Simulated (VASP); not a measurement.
# Timings for Si8S15Br: PBE and r²SCAN

The system is a supercell of composition Si8S15Br with a charge of +1 per cell. A run at the r²SCAN level (24 atoms, 3×3×3 k mesh) needed 41 min in VASP, with 1 MPI rank on an Intel Xeon.

Cell: 24 atoms, edges of 9.885, 7.581 and 10.219 Å, angles of 65.5°, 57.7° and 70.2°, 24.26 Å³ per atom. Single points with forces and stress, run with VASP 6.6.1. Settings: a 3×3×3 k mesh; no spin polarisation. Hardware for each run: 1 MPI rank on an Intel Xeon.

| Method | Basis | Largest force (eV/Å) | Wall time | Notes |
| --- | --- | --- | --- | --- |
| PBE | PAW (Br, S, Si), 400 eV | 0.062 | 10 min | also fields on a grid |
| r²SCAN | PAW (Br, S, Si), 440 eV | 0.372 | 41 min | also field gradients |

No ratio is drawn from the two times, since the runs differ in settings. The time of r²SCAN includes a first step with PBE, which took 11 min.

Each step of the r²SCAN run was launched with `mpirun -np 1 vasp_std > vasp.out`.

Times are wall-clock times, each measured once on a shared host, where other jobs can slow it. The results hold for the settings shown, and need not be converged.
